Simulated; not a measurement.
# Si36S71O at 2 levels of theory: results, times and hardware

The system is a slab of composition Si36S71O. A run at the HSE06 level (108 atoms, 1×1×1 k mesh) needed 4.0 min, on one NVIDIA H100 GPU and 4 threads of an AMD EPYC 7R13 (Zen 3). Every run below took under five minutes.

Cell: 108 atoms, edges of 19.586, 19.586 and 18.000 Å, angles of 90°, 90° and 120°. Single point with forces, populations and analysis of states, run with an electronic-structure code. Settings: plane waves to 420 eV with PAW; a 1×1×1 k mesh; no spin polarisation. HSE06 took 4.0 min on one NVIDIA H100 GPU and 4 threads of an AMD EPYC 7R13 (Zen 3). Result: gap 2.21 eV, largest force 0.256 eV/Å.

Starting cell: 108 atoms, edges of 19.586, 19.586 and 18.000 Å, angles of 90°, 90° and 120°. Its atoms' positions may differ from those above. Relaxation of the atoms, computed with an electronic-structure code. Further output: populations and fields on a grid. Settings: plane waves to 420 eV with PAW; a 1×1×1 k mesh; no spin polarisation. PBEsol took 44 s on one NVIDIA H100 GPU and 4 threads of an AMD EPYC 7R13 (Zen 3). Result: gap 1.26 eV.

The HSE06 run was launched with `dft run in.yaml --threads 4 --pin off --max-ram 42750MiB --runs-dir r --events-out ev --progress --plain --backend cuda --devices 0, --max-vram 37GiB`.

Each time is the wall time of a single run on a shared host, where other jobs can slow it. Other jobs may have used the GPU too. The times of the program are those of a development build of December 2026. Gaps lie between the cell's highest filled and lowest empty level on the k mesh. The results hold for the settings shown, and need not be converged.
